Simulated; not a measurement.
What r²SCAN and PBE0 cost for SnI2Cl2

SnI2Cl2 (SMILES [Cl][Sn]([Cl])([I])[I]) has 5 atoms, and is taken here as neutral and with spin multiplicity 3, which need not be its ground state. A run at the PBE0/def2-SVPD level (156 basis functions) needed 74 s, on 2 threads of an Arm Neoverse V2. Every run below took under five minutes.

Neighbour distances: Sn–I 2.66 Å, Sn–Cl 2.33 Å. Single point, computed with an electronic-structure code. Settings: def2-SVPD (156 functions); unrestricted; core potential. PBE0 took 74 s on 2 threads of an Arm Neoverse V2. Result: energy −1729.62206 hartree.

Another geometry was used too. Neighbour distances: Sn–I 2.71 Å, Sn–Cl 2.33 Å. Single point, computed with an electronic-structure code. Settings: def2-SVP (114 functions); unrestricted; no search from other starts; core potential. r²SCAN-D4 took 6.6 s on 2 threads of an Arm Neoverse V2. Result: energy −1730.14837 hartree.

The PBE0/def2-SVPD run was launched with:
    dft run input.yaml --threads 2 --pin off --max-ram 5220MiB --events-out events.jsonl --progress --plain --runs-dir runs

Times are wall-clock times, each measured once on a host shared with other jobs, which makes it rough. The times of the program are those of a development build of December 2026. Unless noted, its times include a search for a lower state from other starts. The results hold for the settings shown, and need not be converged.
